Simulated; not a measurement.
# C8H18O at 11 levels of theory: results, times and hardware

C8H18O (SMILES CC(C)COC(C)(C)C) has 27 atoms, and is taken here as neutral and with spin multiplicity 1. A run at the CCSD(T)/def2-TZVPP level (531 basis functions) took 57 s, on one NVIDIA H100 GPU and 4 threads of an AMD EPYC 7R13 (Zen 3). Every run below took under a minute.

Neighbour distances: C–O 1.40 to 1.43 Å, C–C 1.52 Å, C–H 1.09 to 1.10 Å. Single points, run with an electronic-structure code. Each one ran with one NVIDIA H100 GPU and 4 threads of an AMD EPYC 7R13 (Zen 3).

| Method | Basis | Energy (hartree) | Correlation energy (hartree) | HOMO–LUMO gap (eV) | Dipole (D) | Wall time | Notes |
| --- | --- | --- | --- | --- | --- | --- | --- |
| LDA | def2-TZVPP (531 functions) | −387.52789 | – | 5.85 | – | 2.4 s |  |
| BLYP-D4 | def2-TZVPP (531 functions) | −390.89773 | – | 5.82 | – | 2.7 s |  |
| B97M-V | def2-TZVPP (531 functions) | −391.05989 | – | 6.49 | – | 3.3 s |  |
| r²SCAN-D4 | def2-TZVPP (531 functions) | −390.83589 | – | 6.91 | 0.98 | 3.0 s | also forces |
| BHLYP-D4 | def2-TZVPP (531 functions) | −390.84699 | – | 10.34 | – | 4.3 s |  |
| HSE06-D4 | def2-TZVPP (531 functions) | −390.58668 | – | 7.45 | – | 4.4 s |  |
| PBE0-D4 | def2-TZVPP (531 functions) | −390.61205 | – | 8.23 | – | 8.5 s |  |
| PBE-QIDH | def2-TZVPP (531 functions) | −390.54789 | – | – | – | 4.4 s | 9 frozen orbitals |
| MP2 | def2-QZVPP (1053 functions) | −390.21004 | −1.75695 | – | – | 7.0 s | 9 frozen orbitals |
| RPA@PBE | def2-TZVPP (531 functions) | −391.08824 | −2.74274 | – | – | 3.7 s | 9 frozen orbitals |
| CCSD(T) | def2-TZVPP (531 functions) | −390.24313 | −1.80819 | – | – | 57 s | 9 frozen orbitals |

No ratio to LDA/def2-TZVPP is drawn for the higher levels, because of different settings or a GPU on a shared host. A busy host probably lengthened the run of PBE0-D4/def2-TZVPP.

The CCSD(T)/def2-TZVPP run was launched with `dft run in.yaml --threads 4 --pin off --events-out ev --progress --plain --max-ram 41984MiB --backend cuda --devices 0, --max-vram 37GiB`.

Times are wall-clock times, each measured once on a shared host, where other jobs can slow it. Other jobs may have used the GPU too. The times of the program are those of a development build of December 2026. Unless noted, its times include a search for a lower state from other starts. The results hold for the settings shown, and need not be converged.
